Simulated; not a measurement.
# The cost of calculations on As4

As4 has 4 atoms, and is taken here with a charge of −1 and with spin multiplicity 2. A run at the CCSD(T)/def2-SVP level (128 basis functions) needed 37 s, on 8 threads of an Arm Neoverse V2. Every run below took under a minute.

Neighbour distances: As–As 2.40 to 2.45 Å. Single points, computed with an electronic-structure code. Settings: def2-SVP (128 functions); unrestricted. Each run used 8 threads of an Arm Neoverse V2.

| Method | Energy (hartree) | Correlation energy (hartree) | Wall time | Notes |
| --- | --- | --- | --- | --- |
| BLYP | −8942.70421 | – | 1.9 s |  |
| PBE | −8941.19235 | – | 1.5 s |  |
| r²SCAN | −8942.51327 | – | 4.2 s |  |
| HF | −8935.76084 | – | 7.5 s |  |
| B3LYP | −8942.66706 | – | 2.0 s |  |
| PBE0-D4 | −8941.44894 | – | 2.4 s |  |
| ωB97M-V | −8942.02420 | – | 9.3 s |  |
| B2PLYP | −8940.98442 | – | 4.8 s | 36 frozen orbitals |
| MP2 | −8936.68408 | −0.92324 | 6.6 s | 36 frozen orbitals |
| RPA@PBE | −8936.98446 | −1.28660 | 3.6 s | 36 frozen orbitals |
| CCSD(T) | −8936.70033 | −0.93948 | 37 s | 36 frozen orbitals |

No ratio to PBE is drawn for the higher levels, because of different settings or searches for a lower state. MP2 gives 98 % of the correlation energy of CCSD(T).

The CCSD(T) run was launched with `dft run in.yaml --threads 8 --pin off --max-ram 17400MiB --events-out events.jsonl --progress --plain --runs-dir runs`.

Each time is the wall time of a single run on a shared host, where other jobs can slow it. The program was a development build of December 2026, and later builds may differ in speed. Unless noted, its times include a search for a lower state from other starts. The results hold for the settings shown, and need not be converged.
